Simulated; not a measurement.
C6H2F3: results and run times by method

C6H2F3 (SMILES Fc1[c-]c(F)cc(F)c1) has 11 atoms, and is taken here with a charge of −1 and with spin multiplicity 1. A run at the B2PLYP/def2-TZVPPD level finished in 24 s, on 8 threads of an Intel Xeon at 2.5 GHz (Skylake/Cascade Lake). Every run below took under a minute.

Neighbour distances: C–F 1.36 to 1.38 Å, C–C 1.37 to 1.39 Å, C–H 1.08 Å. Single points, run with an electronic-structure code. Settings: def2-TZVPPD. Each one ran with 8 threads of an Intel Xeon at 2.5 GHz (Skylake/Cascade Lake).

Method     Energy (hartree)  Wall time  Notes
LDA        −525.61132        4.8 s
PBE-D4     −529.02834        6.7 s
r²SCAN-D4  −529.33037        10 s
B3LYP-D4   −529.59843        10 s
PBE0-D4    −529.02943        9.4 s
ωB97M-V    −529.43477        22 s
B2PLYP     −529.22420        24 s       9 frozen orbitals

On like hardware and at like settings, r²SCAN-D4 took about 1.6 times as long as PBE-D4, ωB97M-V about 3.3 times and B2PLYP about 3.6 times.

The B2PLYP run was launched with:
    dft run input.yaml --threads 8 --pin off --max-ram 22528MiB --backend cpu --events-out ev --progress --plain --runs-dir out

Times are wall-clock times, each measured once on a shared host, where other jobs can slow it. The program was a development build of December 2026, and later builds may differ in speed. Unless noted, its times include a search for a lower state from other starts. The results hold for the settings shown, and need not be converged.
